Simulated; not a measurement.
# AlSiNH6S: results and run times by method

AlSiNH6S (SMILES [NH2][AlH][SiH2]S) has 10 atoms, and is taken here as neutral and with spin multiplicity 1. A run at the CCSD(T)/def2-TZVPP level (241 basis functions) needed 2.1 min, on 2 threads of an Intel Xeon 6975P-C (Granite Rapids). Every run below took under five minutes.

Neighbour distances include: Si–S 2.16 Å, Al–Si 2.45 Å, Al–N 1.77 Å, S–H 1.34 Å. Single points, computed with an electronic-structure code. Hardware for each run: 2 threads of an Intel Xeon 6975P-C (Granite Rapids).

| Method | Basis | Energy (hartree) | Correlation energy (hartree) | HOMO–LUMO gap (eV) | Dipole (D) | Wall time | Notes |
| --- | --- | --- | --- | --- | --- | --- | --- |
| LDA | def2-TZVPP (241 functions) | −984.51179 | – | 3.66 | – | 1.4 s |  |
| BLYP-D4 | def2-TZVPP (241 functions) | −988.57682 | – | 3.79 | – | 2.8 s |  |
| B97M-V | def2-TZVPP (241 functions) | −988.34901 | – | 4.21 | – | 8.5 s |  |
| r²SCAN-D4 | def2-TZVPP (241 functions) | −988.47724 | – | 4.25 | 2.38 | 5.5 s | also forces |
| HSE06-D4 | def2-TZVPP (241 functions) | −988.12915 | – | 4.89 | – | 4.2 s |  |
| PBE0-D4 | def2-TZVPP (241 functions) | −988.15291 | – | 5.65 | – | 3.9 s |  |
| r²SCANh-D4 | def2-TZVPP (241 functions) | −988.46908 | – | 4.92 | – | 5.5 s |  |
| PBE-QIDH | def2-TZVPP (241 functions) | −987.87916 | – | – | – | 5.5 s | 16 frozen orbitals |
| MP2 | def2-QZVPP (447 functions) | −987.11769 | −0.64428 | – | – | 21 s | 16 frozen orbitals |
| RPA@PBE | def2-TZVPP (241 functions) | −987.44820 | −1.06022 | – | – | 5.5 s | 16 frozen orbitals |
| CCSD(T) | def2-TZVPP (241 functions) | −987.12267 | −0.67957 | – | – | 2.1 min | 16 frozen orbitals |

With matching settings and hardware, PBE-QIDH/def2-TZVPP took about 3.9 times as long as LDA/def2-TZVPP, RPA@PBE/def2-TZVPP about 3.9 times and CCSD(T)/def2-TZVPP about 89 times. No ratio to LDA/def2-TZVPP is drawn for r²SCAN-D4/def2-TZVPP or MP2/def2-QZVPP, since the runs differ in settings.

The CCSD(T)/def2-TZVPP run was launched with `dft run in.yaml --threads 2 --pin off --events-out ev --progress --plain --max-ram 4352MiB`.

Times are wall-clock times, each measured once on a host shared with other jobs, which makes it rough. The program was a development build of December 2026, and later builds may differ in speed. Unless noted, its times include a search for a lower state from other starts. Results belong to these settings; their convergence is not shown here.
